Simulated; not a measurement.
# Timings for GaSi2NH8: BLYP, CCSD(T) and more

GaSi2NH8 (SMILES [SiH3]N[SiH2][GaH2]) has 12 atoms, and is taken here as neutral and with spin multiplicity 1. A run at the CCSD(T)/def2-TZVPP level (275 basis functions) took 5.1 min, on 4 threads of an Arm Neoverse V1. Every run below took under ten minutes.

Neighbour distances include: Ga–Si 2.42 Å, Si–N 1.71 to 1.75 Å, Ga–H 1.57 Å, Si–H 1.49 to 1.52 Å. Single points, run with an electronic-structure code. Hardware for each run: 4 threads of an Arm Neoverse V1.

| Method | Basis | Energy (hartree) | Correlation energy (hartree) | HOMO–LUMO gap (eV) | Dipole (D) | Wall time | Notes |
| --- | --- | --- | --- | --- | --- | --- | --- |
| BLYP-D4 | def2-TZVPP (275 functions) | −2563.52030 | – | 3.88 | – | 3.4 s |  |
| revPBE-D4 | def2-TZVPP (275 functions) | −2563.21321 | – | 3.93 | – | 3.4 s |  |
| B97M-V | def2-TZVPP (275 functions) | −2562.94936 | – | 4.33 | – | 16 s |  |
| r²SCAN-D4 | def2-TZVPP (275 functions) | −2563.37513 | – | 4.36 | 2.12 | 8.0 s | also forces |
| HSE06-D4 | def2-TZVPP (275 functions) | −2562.89235 | – | 4.98 | – | 6.0 s |  |
| PBE0-D4 | def2-TZVPP (275 functions) | −2562.91054 | – | 5.74 | – | 5.5 s |  |
| r²SCANh-D4 | def2-TZVPP (275 functions) | −2563.35909 | – | 5.03 | – | 9.0 s |  |
| B2PLYP | def2-TZVPP (275 functions) | −2562.81121 | – | – | – | 9.5 s | 20 frozen orbitals |
| MP2 | def2-QZVPP (526 functions) | −2561.34250 | −0.98483 | – | – | 51 s | 20 frozen orbitals |
| RPA@PBE | def2-TZVPP (275 functions) | −2561.45007 | −1.23175 | – | – | 8.5 s | 20 frozen orbitals |
| CCSD(T) | def2-TZVPP (275 functions) | −2561.07800 | −0.78218 | – | – | 5.1 min | 20 frozen orbitals |

With matching settings and hardware, B2PLYP/def2-TZVPP took about 2.8 times as long as BLYP-D4/def2-TZVPP, RPA@PBE/def2-TZVPP about 2.5 times and CCSD(T)/def2-TZVPP about 92 times. No ratio to BLYP-D4/def2-TZVPP is drawn for r²SCAN-D4/def2-TZVPP or MP2/def2-QZVPP, since the runs differ in settings.

The CCSD(T)/def2-TZVPP run was launched with `dft run in.yaml --threads 4 --pin off --events-out ev --progress --plain --max-ram 10444MiB`.

Times are wall-clock times, each measured once on a host shared with other jobs, which makes it rough. The times of the program are those of a development build of December 2026. Unless noted, its times include a search for a lower state from other starts. Results belong to these settings; their convergence is not shown here.
